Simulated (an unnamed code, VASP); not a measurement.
# YCuF4: PBEsol and r²SCAN

The system is a crystal of composition YCuF4. A relaxation of cell and atoms at the r²SCAN+rVV10 level (6 atoms, 6×6×4 k mesh) took 37 s in the unnamed code, on 2 threads of an Arm Neoverse V1.

Starting cell: 6 atoms, space group P4/mmm, edges of 3.774, 3.774 and 5.326 Å, angles of 90°, 12.64 Å³ per atom. Relaxation of cell and atoms, computed with the unnamed code. Settings: plane waves to 500 eV with PAW; a 6×6×4 k mesh; no spin polarisation. r²SCAN+rVV10 took 37 s on 2 threads of an Arm Neoverse V1. Result: relaxed volume 12.61 Å³/atom, gap 1.00 eV.

The cell is the same as at the start above. Single point with forces, stress and fields on a grid, computed with VASP 6.6.1. Settings: plane waves to 600 eV with PAW (Cu, F, Y_sv); a 6×6×4 k mesh; no spin polarisation; PBEsol. Result: gap 0.57 eV, pressure −0.3 GPa.

The r²SCAN+rVV10 run was launched with `dft run input.yaml --threads 2 --pin off --max-ram 2211MiB --backend cpu --events-out ev --progress --plain --runs-dir out`.

Times are wall-clock times, each measured once on a shared host, where other jobs can slow it. The unnamed code was a development build of December 2026, and later builds may differ in speed. Gaps are read on the k mesh, which can miss the band edges. The results hold for the settings shown, and need not be converged.
